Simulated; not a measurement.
# How long does r²SCAN take for GaSi2H6O2F?

GaSi2H6O2F (SMILES F[SiH2][O][GaH][O][SiH3]) has 12 atoms, and is taken here as neutral and with spin multiplicity 1. A run at the r²SCAN-D4/def2-SVP level (140 basis functions) needed 1.7 s, on 2 threads of an Intel Xeon 6975P-C (Granite Rapids).

Neighbour distances include: Ga–O 1.73 to 1.75 Å, Si–F 1.61 Å, Si–O 1.62 to 1.64 Å, Ga–H 1.51 Å. Single points, computed with an electronic-structure code. Each one ran with 2 threads of an Intel Xeon 6975P-C (Granite Rapids).

| Method | Basis | Energy (hartree) | HOMO–LUMO gap (eV) | Wall time | Notes |
| --- | --- | --- | --- | --- | --- |
| r²SCAN-D4 | def2-SVP (140 functions) | −2757.11925 | 6.24 | 1.7 s | no search from other starts |
| HF | STO-3G (57 functions) | −2721.42684 | – | 0.32 s |  |

No ratio is drawn from the two times, since the runs differ in settings.

The r²SCAN-D4/def2-SVP run was launched with `dft run input.yaml --threads 2 --pin off --max-ram 6090MiB --events-out events.jsonl --progress --plain --runs-dir runs`.

Times are wall-clock times, each measured once on a shared host, where other jobs can slow it. The program was a development build of December 2026, and later builds may differ in speed. Unless noted, its times include a search for a lower state from other starts. The results hold for the settings shown, and need not be converged.
